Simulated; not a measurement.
What r²SCAN and CCSD(T) cost for C3H10B2

C3H10B2 (SMILES BCCCB) has 15 atoms, and is taken here as neutral and with spin multiplicity 1. A run at the CCSD(T)/def2-SVP level (120 basis functions) took 8.1 s, on 2 threads of an Intel Xeon 6975P-C (Granite Rapids). Every run below took under ten seconds.

Neighbour distances: C–C 1.53 Å, B–C 1.55 Å, C–H 1.10 to 1.12 Å, B–H 1.21 Å. Single points, computed with an electronic-structure code. Each run used 2 threads of an Intel Xeon 6975P-C (Granite Rapids).

Method   Basis                       Energy (hartree)  Correlation energy (hartree)  Wall time  Notes
MP2      def2-TZVPP (295 functions)  −169.53992        −0.72764                      5.1 s      5 frozen orbitals
CCSD(T)  def2-SVP (120 functions)    −169.32096        −0.68917                      8.1 s      5 frozen orbitals

No cost ratio is given, since the runs differ in settings.

Another geometry was used too. Neighbour distances: C–C 1.53 Å, B–C 1.57 Å, C–H 1.09 to 1.10 Å, B–H 1.17 Å. Single point, run with an electronic-structure code. Settings: def2-SVP (120 functions); no search from other starts. r²SCAN-D4 took 1.1 s on 2 threads of an Intel Xeon Platinum 8488C (Sapphire Rapids). Result: energy −169.73353 hartree.

The CCSD(T)/def2-SVP run was launched with:
    dft run input.yaml --threads 2 --pin off --max-ram 5220MiB --events-out events.jsonl --progress --plain --runs-dir runs

Each time is the wall time of a single run on a shared host, where other jobs can slow it. The program was a development build of December 2026, and later builds may differ in speed. Unless noted, its times include a search for a lower state from other starts. Results belong to these settings; their convergence is not shown here.
